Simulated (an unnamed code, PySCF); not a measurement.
# The cost of calculations on C3H6Cl2

C3H6Cl2 (SMILES ClCCCCl) has 11 atoms, and is taken here as neutral and with spin multiplicity 1. A run at the CCSD(T)/def2-TZVPP level (261 basis functions) needed 2.8 min in the unnamed code, on 4 threads of an Arm Neoverse V1.

Neighbour distances: C–Cl 1.78 to 1.79 Å, C–C 1.51 Å, C–H 1.09 to 1.10 Å. Single points, computed with the unnamed code. Hardware for each run: 4 threads of an Arm Neoverse V1.

| Method | Basis | Energy (hartree) | Correlation energy (hartree) | HOMO–LUMO gap (eV) | Dipole (D) | Wall time | Notes |
| --- | --- | --- | --- | --- | --- | --- | --- |
| LDA | def2-TZVPP (261 functions) | −1034.31860 | – | 6.30 | – | 1.4 s |  |
| revPBE-D4 | def2-TZVPP (261 functions) | −1038.23191 | – | 6.43 | – | 2.0 s |  |
| B97M-V | def2-TZVPP (261 functions) | −1038.17297 | – | 7.08 | – | 10 s |  |
| r²SCAN-D4 | def2-TZVPP (261 functions) | −1038.27566 | – | 7.07 | 2.07 | 5.5 s | also forces |
| CAM-B3LYP-D4 | def2-TZVPP (261 functions) | −1038.37448 | – | 11.18 | – | 3.7 s |  |
| HSE06-D4 | def2-TZVPP (261 functions) | −1037.94671 | – | 8.03 | – | 3.7 s |  |
| PBE0-D4 | def2-TZVPP (261 functions) | −1037.97010 | – | 8.82 | – | 3.4 s |  |
| PBE-QIDH | def2-TZVPP (261 functions) | −1037.78118 | – | – | – | 6.0 s | 13 frozen orbitals |
| MP2 | def2-QZVPP (491 functions) | −1037.17467 | −0.97266 | – | – | 24 s | 13 frozen orbitals |
| RPA@PBE | def2-TZVPP (261 functions) | −1037.61333 | −1.49427 | – | – | 5.5 s | 13 frozen orbitals |
| CCSD(T) | def2-TZVPP (261 functions) | −1037.17198 | −1.00098 | – | – | 2.8 min | 13 frozen orbitals |

At the same numerical settings on the same kind of machine, PBE-QIDH/def2-TZVPP took about 4.5 times as long as LDA/def2-TZVPP, RPA@PBE/def2-TZVPP about 4.1 times and CCSD(T)/def2-TZVPP about 130 times. No ratio to LDA/def2-TZVPP is drawn for r²SCAN-D4/def2-TZVPP or MP2/def2-QZVPP, since the runs differ in settings.

Another geometry was used too. Neighbour distances: C–Cl 1.78 to 1.79 Å, C–C 1.52 Å, C–H 1.09 Å. Single points, computed with PySCF 2.14.0. Settings: 6-31G* (90 functions). Each one ran with 1 thread of an Intel Xeon at 2.7 GHz.

| Method | Energy (hartree) | Correlation energy (hartree) | HOMO–LUMO gap (eV) | Dipole (D) | Notes |
| --- | --- | --- | --- | --- | --- |
| PBE | −1037.74663 | – | 6.56 | 2.14 |  |
| r²SCAN | −1038.15724 | – | 7.17 | 2.24 |  |
| B3LYP | −1038.32359 | – | 8.58 | 2.18 |  |
| B2PLYP | −1037.84194 | – | – | – | 13 frozen orbitals |
| CCSD(T) | −1036.78551 | −0.72360 | – | – | 13 frozen orbitals |

The CCSD(T)/def2-TZVPP run was launched with `dft run in.yaml --threads 4 --pin off --events-out ev --progress --plain --max-ram 10444MiB`.

Times are wall-clock times, each measured once on a shared host, where other jobs can slow it. The times of the unnamed code are those of a development build of December 2026. Unless noted, its times include a search for a lower state from other starts. Results belong to these settings; their convergence is not shown here.
